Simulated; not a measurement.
# How long does r²SCAN take for Ga128As127N?

The system is a supercell of composition Ga128As127N. A run at the r²SCAN level (256 atoms, 1×1×1 k mesh) needed 5.1 min, on 16 threads of an AMD EPYC 9R45 (Zen 5). Every run below took under ten minutes.

Cell: 256 atoms, edges of 19.584 Å, angles of 109.5°, 22.58 Å³ per atom. Single points, computed with an electronic-structure code. Settings: a 1×1×1 k mesh; no spin polarisation. Each one ran with 16 threads of an AMD EPYC 9R45 (Zen 5).
- PBEsol (plane waves to 420 eV with PAW): 78 s; gap 0.33 eV
- r²SCAN (plane waves to 500 eV with PAW; also analysis of states): 5.1 min; gap 0.85 eV

No cost ratio is given, since the runs differ in settings.

The r²SCAN run was launched with `dft run input.yaml --threads 16 --pin off --max-ram 65536MiB --backend cpu --events-out ev --progress --plain --runs-dir out`.

Times are wall-clock times, each measured once on a shared host, where other jobs can slow it. The times of the program are those of a development build of December 2026. Gaps lie between the cell's highest filled and lowest empty level on the k mesh. Results belong to these settings; their convergence is not shown here.
